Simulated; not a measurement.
How long does CCSD(T) take for CHBO?

CHBO (SMILES [BH-]1=[C]O1) has 4 atoms, and is taken here with a charge of −1 and with spin multiplicity 2. A run at the CCSD(T)/def2-SVPD level (71 basis functions) took 8.1 s, on 1 thread of an Arm Neoverse V1. Every run below took under ten seconds.

Neighbour distances: C–O 1.66 Å, B–O 1.36 Å, B–C 1.48 Å, B–H 1.21 Å. Single points, run with an electronic-structure code. Settings: unrestricted. Each run used 1 thread of an Arm Neoverse V1.

Method   Basis                        Energy (hartree)  Correlation energy (hartree)  Wall time  Notes
MP2      def2-TZVPPD (131 functions)  −138.41497        −0.48164                      3.3 s      3 frozen orbitals
CCSD(T)  def2-SVPD (71 functions)     −138.21485        −0.44057                      8.1 s      3 frozen orbitals

No cost ratio is given, since the runs differ in settings.

Another geometry was used too. Neighbour distances: C–O 1.57 Å, B–O 1.41 Å, B–C 1.47 Å, B–H 1.21 Å. Single point, run with an electronic-structure code. Settings: def2-SVPD (71 functions); unrestricted; no search from other starts. r²SCAN-D4 took 2.1 s on 1 thread of an Arm Neoverse V1. Result: energy −138.50536 hartree.

The CCSD(T)/def2-SVPD run was launched with:
    dft run input.yaml --threads 1 --pin off --max-ram 2610MiB --events-out events.jsonl --progress --plain --runs-dir runs

Each time is the wall time of a single run on a host shared with other jobs, which makes it rough. The times of the program are those of a development build of December 2026. Unless noted, its times include a search for a lower state from other starts. The results hold for the settings shown, and need not be converged.
